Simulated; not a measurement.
# V2O at 9 levels of theory: results, times and hardware

V2O has 3 atoms, and is taken here with a charge of +1 and with spin multiplicity 4, which need not be its ground state. A run at the RPA@PBE/def2-TZVP level (121 basis functions) needed 3.1 s, on 4 threads of an Arm Neoverse V2, building on an earlier run. Every run below took under a minute.

Neighbour distances: V–V 2.11 Å, V–O 1.67 to 1.92 Å. Single points, computed with an electronic-structure code. Settings: unrestricted; no search from other starts. Each run used 4 threads of an Arm Neoverse V2.

| Method | Basis | Energy (hartree) | Correlation energy (hartree) | Wall time | Notes |
| --- | --- | --- | --- | --- | --- |
| PBE-D4 | def2-TZVP (121 functions) | −1962.47069 | – | 2.2 s | started from an earlier run |
| r²SCAN-D4 | def2-TZVP (121 functions) | −1962.87758 | – | 12 s | started from an earlier run |
| HF | STO-3G (41 functions) | −1939.85756 | – | 0.60 s |  |
| B3LYP-D4 | def2-TZVP (121 functions) | −1962.97876 | – | 7.5 s | started from an earlier run |
| HSE06-D4 | def2-TZVP (121 functions) | −1962.42306 | – | 7.0 s | started from an earlier run |
| ωB97M-V | def2-TZVP (121 functions) | −1962.77213 | – | 37 s | started from an earlier run |
| B2PLYP | def2-TZVP (121 functions) | −1962.50203 | – | 10 s | 11 frozen orbitals; started from an earlier run |
| MP2 | def2-TZVP (121 functions) | −1961.25941 | −0.88002 | 4.0 s | 11 frozen orbitals; started from an earlier run |
| RPA@PBE | def2-TZVP (121 functions) | −1961.74572 | −1.70208 | 3.1 s | 11 frozen orbitals; started from an earlier run |

No ratio to PBE-D4/def2-TZVP is drawn for the higher levels, because of a start from an earlier run. ⟨S²⟩ of the unrestricted determinant reaches 5.57, against 3.75 for a pure spin state.

The RPA@PBE/def2-TZVP run was launched with `dft run in.yaml --threads 4 --pin off --events-out ev --progress --plain --max-ram 3916MiB`.

Each time is the wall time of a single run on a shared host, where other jobs can slow it. The program was a development build of December 2026, and later builds may differ in speed. Results belong to these settings; their convergence is not shown here.
